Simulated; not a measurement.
# CuAlBr4 at 2 levels of theory: results, times and hardware

The system is a crystal of composition CuAlBr4. A relaxation of cell and atoms at the r²SCAN+rVV10 level (6 atoms, 4×6×4 k mesh) took 4.5 min, on 2 threads of an Arm Neoverse N1. Every run below took under five minutes.

Starting cell: 6 atoms, space group P2/m, edges of 6.414, 3.662 and 6.471 Å, angles of 90°, 88.4° and 90°, 25.32 Å³ per atom. Relaxation of cell and atoms, run with an electronic-structure code. Further output: fields on a grid. Settings: plane waves to 500 eV with PAW; a 4×6×4 k mesh; no spin polarisation. r²SCAN+rVV10 took 4.5 min on 2 threads of an Arm Neoverse N1. Result: relaxed volume 24.38 Å³/atom, gap 1.60 eV.

Starting cell: 6 atoms, space group P2/m, edges of 6.346, 3.966 and 6.926 Å, angles of 90°, 90.2° and 90°, 29.06 Å³ per atom. Relaxation of cell and atoms, run with an electronic-structure code. Settings: plane waves to 420 eV with PAW; a 4×6×4 k mesh; no spin polarisation. PBEsol took 2.2 min on 2 threads of an Arm Neoverse N1. Result: relaxed volume 25.32 Å³/atom, gap 1.17 eV.

The r²SCAN+rVV10 run was launched with `dft run input.yaml --threads 2 --pin off --max-ram 2211MiB --backend cpu --events-out ev --progress --plain --runs-dir out`.

Each time is the wall time of a single run on a host shared with other jobs, which makes it rough. The program was a development build of December 2026, and later builds may differ in speed. Gaps are read on the k mesh, which can miss the band edges. The results hold for the settings shown, and need not be converged.
